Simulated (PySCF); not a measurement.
C3H9NOSi2 at 2 levels of theory: results, times and hardware

C3H9NOSi2 has 16 atoms, and is taken here as neutral and with spin multiplicity 1. An NMR calculation at the PBE0/6-311+G(2d,p) level (259 basis functions) needed 37 s in PySCF, on 1 thread of an AMD EPYC 7B13 (Zen 3). Every run below took under a minute.

Neighbour distances include: Si–Si 2.76 Å, Si–C 1.91 to 1.94 Å, C–O 1.22 Å, C–N 1.36 Å. NMR calculations, computed with PySCF 2.14.0 (with in-house routines). Settings: density fitting. Each one ran with 1 thread of an AMD EPYC 7B13 (Zen 3).

Method  Basis                          Mean C shielding (ppm)  Mean H shielding (ppm)  HOMO–LUMO gap (eV)  Wall time  Notes
PBE0    6-311+G(2d,p) (259 functions)  121.6                   28.23                   6.77                37 s
WP04    IGLO-II (234 functions)        109.3                   29.12                   6.55                31 s       also field gradients

No cost ratio is given, since the runs differ in settings.

Each time is the wall time of a single run on a host shared with other jobs, which makes it rough. The results hold for the settings shown, and need not be converged.
